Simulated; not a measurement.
# C2H5BS: results and run times by method

C2H5BS has 9 atoms, and is taken here as neutral and with spin multiplicity 3, which need not be its ground state. A run at the PBE0-DH/aug-pcseg-2 level (303 basis functions) needed 39 s, on 2 threads of an Arm Neoverse V1.

Neighbour distances include: C–S 1.77 Å, B–S 1.97 Å, C–C 1.50 Å, B–C 1.54 to 1.56 Å. Single points with forces, computed with an electronic-structure code. Each run used 2 threads of an Arm Neoverse V1.

| Method | Basis | Energy (hartree) | Dipole (D) | Wall time | Notes |
| --- | --- | --- | --- | --- | --- |
| B97M-V | ANO-RCC-VTZP (194 functions) | −503.11215 | 1.63 | 91 s | restricted open-shell |
| PBE0-DH | aug-pcseg-2 (303 functions) | −501.78597 | – | 39 s | 8 frozen orbitals; unrestricted; density fitting |

No ratio is drawn from the two times, since the runs differ in settings.

The PBE0-DH/aug-pcseg-2 run was launched with `dft run in.yaml --threads 2 --pin off --events-out ev --progress --plain --max-ram 4352MiB`.

Each time is the wall time of a single run on a host shared with other jobs, which makes it rough. The times of the program are those of a development build of December 2026. Unless noted, its times include a search for a lower state from other starts. Results belong to these settings; their convergence is not shown here.
